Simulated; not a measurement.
# What PBEsol and HSE06 cost for Cu32O17

The system is a supercell of composition Cu32O17 with a charge of −2 per cell. A run at the HSE06 level (49 atoms, 1×1×1 shifted k mesh) needed 16 s, on one NVIDIA GB200 GPU and 8 threads of an Arm Neoverse V2. Every run below took under a minute.

Cell: 49 atoms, edges of 8.445 Å, angles of 90°, 12.29 Å³ per atom. Single point with forces, populations and analysis of states, computed with an electronic-structure code. Settings: plane waves to 420 eV with PAW; a 1×1×1 shifted k mesh; no spin polarisation; symmetry off. HSE06 took 16 s on one NVIDIA GB200 GPU and 8 threads of an Arm Neoverse V2. Result: gap 1.75 eV, largest force 0.399 eV/Å.

At one k point in this cell, the results of HSE06 may be off.

Starting cell: 49 atoms, edges of 8.445 Å, angles of 90°, 12.29 Å³ per atom. Its atoms' positions may differ from those above. Relaxation of the atoms, computed with an electronic-structure code. Further output: populations. Settings: plane waves to 420 eV with PAW; a 1×1×1 shifted k mesh; no spin polarisation; symmetry off. PBEsol took 8.1 s on one NVIDIA GB200 GPU and 8 threads of an Arm Neoverse V2. Result: gap 0.49 eV.

The HSE06 run was launched with `dft run in.yaml --threads 8 --pin off --max-ram 118750MiB --runs-dir r --events-out ev --progress --plain --backend cuda --devices 0, --max-vram 170GiB`.

Each time is the wall time of a single run on a host shared with other jobs, which makes it rough. Other jobs may have used the GPU too. The times of the program are those of a development build of December 2026. Gaps lie between the cell's highest filled and lowest empty level on the k mesh. The 1×1×1 mesh is coarse, and a denser one would cost more. Results belong to these settings; their convergence is not shown here.
